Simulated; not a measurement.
# How long does CCSD(T) take for CH4Al2O?

CH4Al2O (SMILES [OH][Al]1[CH2][AlH]1) has 8 atoms, and is taken here as neutral and with spin multiplicity 1. A run at the CCSD(T)/def2-TZVPP level (202 basis functions) took 55 s, on 2 threads of an Arm Neoverse V2.

Neighbour distances include: Al–Al 2.43 Å, Al–O 1.69 Å, Al–C 1.95 to 1.97 Å, Al–H 1.59 Å. Single points, computed with an electronic-structure code. Settings: def2-TZVPP (202 functions). Hardware for each run: 2 threads of an Arm Neoverse V2.
- PBE-D4: 2.5 s; energy −600.25739 hartree
- r²SCAN-D4: 5.5 s; energy −600.54528 hartree
- B3LYP-D4: 3.3 s; energy −600.71505 hartree
- PBE0-D4: 3.5 s; energy −600.30454 hartree, HOMO–LUMO gap 3.82 eV
- ωB97M-V: 12 s; energy −600.57987 hartree
- CCSD(T) (12 frozen orbitals): 55 s; energy −599.56883 hartree, correlation energy −0.61774 hartree

At the same numerical settings on the same kind of machine, r²SCAN-D4 took about 2.2 times as long as PBE-D4, ωB97M-V about 4.6 times and CCSD(T) about 22 times.

The CCSD(T) run was launched with `dft run in.yaml --threads 2 --pin off --events-out ev --progress --plain --max-ram 4352MiB`.

Each time is the wall time of a single run on a host shared with other jobs, which makes it rough. The times of the program are those of a development build of December 2026. Unless noted, its times include a search for a lower state from other starts. Results belong to these settings; their convergence is not shown here.
